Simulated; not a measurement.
# Timings for BSiHSeF: HF and r²SCAN

BSiHSeF (SMILES B=[Si](F)[Se]) has 5 atoms, and is taken here as neutral and with spin multiplicity 2. A run at the r²SCAN-D4/def2-SVP level (83 basis functions) took 2.3 s, on 1 thread of an Intel Xeon 6975P-C (Granite Rapids). Every run below took under ten seconds.

Neighbour distances: Si–Se 2.13 Å, Si–F 1.62 Å, B–Si 1.85 Å, B–H 1.15 Å. Single points, run with an electronic-structure code. Settings: unrestricted. Each run used 1 thread of an Intel Xeon 6975P-C (Granite Rapids).

| Method | Basis | Energy (hartree) | Wall time | Notes |
| --- | --- | --- | --- | --- |
| r²SCAN-D4 | def2-SVP (83 functions) | −2815.74841 | 2.3 s | no search from other starts |
| HF | STO-3G (38 functions) | −2782.05654 | 1.9 s |  |

No cost ratio is given, since the runs differ in settings. ⟨S²⟩ of the unrestricted determinant reaches 1.03, against 0.75 for a pure spin state.

The r²SCAN-D4/def2-SVP run was launched with `dft run input.yaml --threads 1 --pin off --max-ram 2610MiB --events-out events.jsonl --progress --plain --runs-dir runs`.

Each time is the wall time of a single run on a shared host, where other jobs can slow it. The times of the program are those of a development build of December 2026. Unless noted, its times include a search for a lower state from other starts. The results hold for the settings shown, and need not be converged.
